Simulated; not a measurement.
# NaBr2 at 3 levels of theory: results, times and hardware

NaBr2 has 3 atoms, and is taken here with a charge of +1 and with spin multiplicity 3, which need not be its ground state. A run at the PBE0-D4/def2-TZVP level (128 basis functions) finished in 5.5 s, on 4 threads of an Arm Neoverse V1. Every run below took under ten seconds.

Neighbour distances: Br–Br 2.93 Å, Na–Br 2.66 Å. Single points, computed with an electronic-structure code. Settings: def2-TZVP (128 functions); unrestricted; no search from other starts. Hardware for each run: 4 threads of an Arm Neoverse V1.
- PBE-D4 (started from an earlier run): 3.0 s; energy −5309.46348 hartree
- r²SCAN-D4 (started from an earlier run): 6.5 s; energy −5310.28623 hartree
- PBE0-D4: 5.5 s; energy −5309.64229 hartree

No ratio to PBE-D4 is drawn for r²SCAN-D4 or PBE0-D4, because of different settings or a start from an earlier run.

The PBE0-D4 run was launched with `dft run in.yaml --threads 4 --pin off --events-out ev --progress --plain --max-ram 3916MiB`.

Times are wall-clock times, each measured once on a host shared with other jobs, which makes it rough. The times of the program are those of a development build of December 2026. The results hold for the settings shown, and need not be converged.
